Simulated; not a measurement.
Timings for BaF2: PBEsol, HSE06 and more

The system is a periodic cell of composition BaF2. A run at the HSE06 level (96 atoms, 1×1×1 shifted k mesh) took 96 s, on one NVIDIA GB300 GPU and 8 threads of an Arm Neoverse V2.

Cell: 96 atoms, space group Fm-3m, edges of 12.275 Å, angles of 90°, 19.27 Å³ per atom. Single points with forces, populations and analysis of states, computed with an electronic-structure code. Settings: a 1×1×1 shifted k mesh; no spin polarisation; symmetry off. Each one ran with one NVIDIA GB300 GPU and 8 threads of an Arm Neoverse V2.

Method  Basis        Gap (eV)  Wall time  Notes
PBEsol  PAW, 420 eV  7.24      14 s       also stress
r²SCAN  PAW, 500 eV  7.92      20 s
HSE06   PAW, 420 eV  9.30      96 s

No ratio to PBEsol is drawn for r²SCAN or HSE06, since the runs differ in settings. From PBEsol to HSE06 the gap goes from 7.24 to 9.30 eV.

The HSE06 run was launched with:
    dft run in.yaml --threads 8 --pin off --max-ram 118750MiB --runs-dir r --events-out ev --progress --plain --backend cuda --devices 0,

Times are wall-clock times, each measured once on a host shared with other jobs, which makes it rough. Other jobs may have used the GPU too. The program was a development build of December 2026, and later builds may differ in speed. Gaps are read on the k mesh, which can miss the band edges. Results belong to these settings; their convergence is not shown here.
